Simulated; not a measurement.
# Timings for CH5ClGeO: PBE and B3LYP

CH5ClGeO (SMILES C[O][GeH2][Cl]) has 9 atoms, and is taken here as neutral and with spin multiplicity 3, which need not be its ground state. A run at the B3LYP/6-31G level (68 basis functions) finished in 16 s, on 4 threads of an AMD EPYC 7B13 (Zen 3). Every run below took under a minute.

Neighbour distances include: Ge–Cl 2.13 Å, Ge–O 1.77 Å, C–O 1.41 Å, Ge–H 1.54 Å. Single point with forces, computed with an electronic-structure code. Settings: 6-31G (68 functions); unrestricted. B3LYP took 16 s on 4 threads of an AMD EPYC 7B13 (Zen 3). Result: energy −2652.98032 hartree, dipole 5.57 D.

Another geometry was used too. Neighbour distances include: Ge–Cl 2.16 Å, Ge–O 1.79 Å, C–O 1.50 Å, Ge–H 1.50 to 1.54 Å. The geometry need not be a minimum. Single point with forces, computed with an electronic-structure code. Settings: pcseg-2 (207 functions); unrestricted. PBE-D3(BJ)-ATM took 12 s on 4 threads of an AMD EPYC 7B13 (Zen 3). Result: energy −2652.85155 hartree, dipole 3.07 D.

The B3LYP/6-31G run was launched with `dft run in.yaml --threads 4 --pin off --events-out ev --progress --plain --max-ram 10444MiB`.

Each time is the wall time of a single run on a host shared with other jobs, which makes it rough. The program was a development build of December 2026, and later builds may differ in speed. Unless noted, its times include a search for a lower state from other starts. The results hold for the settings shown, and need not be converged.
